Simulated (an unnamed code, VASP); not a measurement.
Timings for La3B: PBE and B3LYP

The system is a crystal of composition La3B. A run at the B3LYP level (4 atoms, 4×4×4 k mesh) needed 66 min in VASP, with 1 MPI rank on an AMD EPYC (Zen 5).

Cell: 4 atoms, space group Pm-3m, edges of 4.826 Å, angles of 90°, 28.11 Å³ per atom. Single point with fields on a grid, computed with VASP 6.6.1. Settings: plane waves to 420 eV with PAW (B, La); a 4×4×4 k mesh; no spin polarisation. B3LYP took 66 min with 1 MPI rank on an AMD EPYC (Zen 5). Result: no gap, pressure −0.2 GPa.

The time of B3LYP includes a first step with PBE, which took 18 s.

Starting cell: 4 atoms, space group Pm-3m, edges of 5.290 Å, angles of 90°, 37.01 Å³ per atom. Relaxation of cell and atoms, computed with the unnamed code. Further output: fields on a grid. Settings: plane waves to 420 eV with PAW; a 4×4×4 k mesh; no spin polarisation; PBE. Result: relaxed volume 26.25 Å³/atom, no gap.

Each step of the B3LYP run was launched with:
    mpirun -np 1 vasp_std > vasp.out

Each time is the wall time of a single run on a shared host, where other jobs can slow it. The unnamed code was a development build of December 2026. The results hold for the settings shown, and need not be converged.
